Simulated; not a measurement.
# How long does r²SCAN take for Nb2In3Br2?

The system is a crystal of composition Nb2In3Br2. A run at the r²SCAN level (7 atoms, 12×12×12 k mesh) took 3.1 min, on 1 thread of an Arm Neoverse V1. Every run below took under ten minutes.

Cell: 7 atoms, space group R-3m, edges of 17.745 Å, angles of 10.8°, 24.31 Å³ per atom. Single points with forces and stress, run with an electronic-structure code. Settings: a 12×12×12 k mesh; no spin polarisation. Each run used 1 thread of an Arm Neoverse V1.
- PBE (plane waves to 420 eV with PAW; also bands on a path, DOS, Bader charges, populations and fields on a grid): 6.1 min; no gap, pressure 0.0 GPa, largest force 0.000 eV/Å
- r²SCAN (plane waves to 500 eV with PAW): 3.1 min; no gap, pressure −1.5 GPa, largest force 0.228 eV/Å

No ratio is drawn from the two times, since the runs differ in settings.

The r²SCAN run was launched with `dft run input.yaml --threads 1 --pin off --max-ram 2560MiB --backend cpu --events-out ev --progress --plain --runs-dir out`.

Times are wall-clock times, each measured once on a shared host, where other jobs can slow it. The program was a development build of December 2026, and later builds may differ in speed. The results hold for the settings shown, and need not be converged.
